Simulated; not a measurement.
# C4H6ClF3 at 2 levels of theory: results, times and hardware

C4H6ClF3 (SMILES CC(C)(Cl)C(F)(F)F) has 14 atoms, and is taken here as neutral and with spin multiplicity 3, which need not be its ground state. A run at the PBE0/def2-SVPD level (224 basis functions) took 65 s, on 2 threads of an Arm Neoverse V1. Every run below took under five minutes.

Neighbour distances: C–Cl 1.83 Å, C–F 1.34 to 1.35 Å, C–C 1.52 to 1.54 Å, C–H 1.10 Å. Single point, computed with an electronic-structure code. Settings: def2-SVPD (224 functions); unrestricted. PBE0 took 65 s on 2 threads of an Arm Neoverse V1. Result: energy −914.48744 hartree.

Another geometry was used too. Neighbour distances: C–Cl 1.80 Å, C–F 1.34 to 1.35 Å, C–C 1.52 to 1.53 Å, C–H 1.09 Å. Single point, computed with an electronic-structure code. Settings: def2-SVP (146 functions); unrestricted; no search from other starts. r²SCAN-D4 took 16 s on 2 threads of an Arm Neoverse V1. Result: energy −914.81091 hartree.

The PBE0/def2-SVPD run was launched with `dft run input.yaml --threads 2 --pin off --max-ram 5220MiB --events-out events.jsonl --progress --plain --runs-dir runs`.

Each time is the wall time of a single run on a shared host, where other jobs can slow it. The program was a development build of December 2026, and later builds may differ in speed. Unless noted, its times include a search for a lower state from other starts. The results hold for the settings shown, and need not be converged.
